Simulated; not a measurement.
CH4Cl2FMoNO at 11 levels of theory: results, times and hardware

CH4Cl2FMoNO (SMILES C[N]=[Mo]([OH])([F])([Cl])[Cl]) has 11 atoms, and is taken here as neutral and with spin multiplicity 1. A run at the CCSD(T)/def2-TZVPP level (320 basis functions) took 19 s, on one NVIDIA H100 GPU and 2 threads of an AMD EPYC 7R13 (Zen 3). Every run below took under a minute.

Neighbour distances include: Mo–Cl 2.30 to 2.36 Å, Mo–F 1.84 Å, Mo–O 1.84 Å, Mo–N 1.71 Å. Single points, computed with an electronic-structure code. Settings: core potential. Each run used one NVIDIA H100 GPU and 2 threads of an AMD EPYC 7R13 (Zen 3).

Method      Basis                       Energy (hartree)  Correlation energy (hartree)  HOMO–LUMO gap (eV)  Dipole (D)  Wall time  Notes
BLYP-D4     def2-TZVPP (320 functions)  −1259.24699       –                             2.95                –           2.5 s
revPBE-D4   def2-TZVPP (320 functions)  −1259.13143       –                             3.02                –           2.2 s
B97M-V      def2-TZVPP (320 functions)  −1258.98655       –                             3.40                –           2.6 s
r²SCAN-D4   def2-TZVPP (320 functions)  −1259.14711       –                             3.32                6.84        2.7 s      also forces
HSE06-D4    def2-TZVPP (320 functions)  −1258.65009       –                             4.21                –           2.3 s
PBE0-D4     def2-TZVPP (320 functions)  −1258.67822       –                             4.97                –           3.2 s
r²SCAN0-D4  def2-TZVPP (320 functions)  −1259.01561       –                             5.18                –           2.4 s
B2PLYP      def2-TZVPP (320 functions)  −1258.76400       –                             –                   –           3.9 s      14 frozen orbitals
MP2         def2-QZVPP (569 functions)  −1257.80265       −2.05213                      –                   –           6.5 s      14 frozen orbitals
RPA@PBE     def2-TZVPP (320 functions)  −1258.36905       −2.78005                      –                   –           3.5 s      14 frozen orbitals
CCSD(T)     def2-TZVPP (320 functions)  −1257.65453       −1.94802                      –                   –           19 s       14 frozen orbitals

No ratio to BLYP-D4/def2-TZVPP is drawn for the higher levels, because of different settings or a GPU on a shared host.

The CCSD(T)/def2-TZVPP run was launched with:
    dft run in.yaml --threads 2 --pin off --events-out ev --progress --plain --max-ram 31744MiB --backend cuda --devices 0, --max-vram 18GiB

Times are wall-clock times, each measured once on a shared host, where other jobs can slow it. Other jobs may have used the GPU too. The program was a development build of December 2026, and later builds may differ in speed. Unless noted, its times include a search for a lower state from other starts. The results hold for the settings shown, and need not be converged.
